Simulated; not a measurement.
# C6H6Si at 2 levels of theory: results, times and hardware

C6H6Si (SMILES C#CC#C[SiH2]C=C) has 13 atoms, and is taken here as neutral and with spin multiplicity 1. A run at the r²SCAN-D4/def2-SVP level (132 basis functions) finished in 1.2 s, on 4 threads of an Arm Neoverse V2.

Neighbour distances: Si–C 1.85 to 1.88 Å, C–C 1.21 to 1.36 Å, Si–H 1.47 Å, C–H 1.05 to 1.08 Å. Single points, computed with an electronic-structure code. Hardware for each run: 4 threads of an Arm Neoverse V2.
- r²SCAN-D4 (def2-SVP, 132 functions; no search from other starts): 1.2 s; energy −521.15740 hartree
- HF (STO-3G, 45 functions): 0.12 s; energy −513.33987 hartree

No cost ratio is given, since the runs differ in settings.

The r²SCAN-D4/def2-SVP run was launched with `dft run input.yaml --threads 4 --pin off --max-ram 7830MiB --events-out events.jsonl --progress --plain --runs-dir runs`.

Each time is the wall time of a single run on a shared host, where other jobs can slow it. The times of the program are those of a development build of December 2026. Unless noted, its times include a search for a lower state from other starts. Results belong to these settings; their convergence is not shown here.
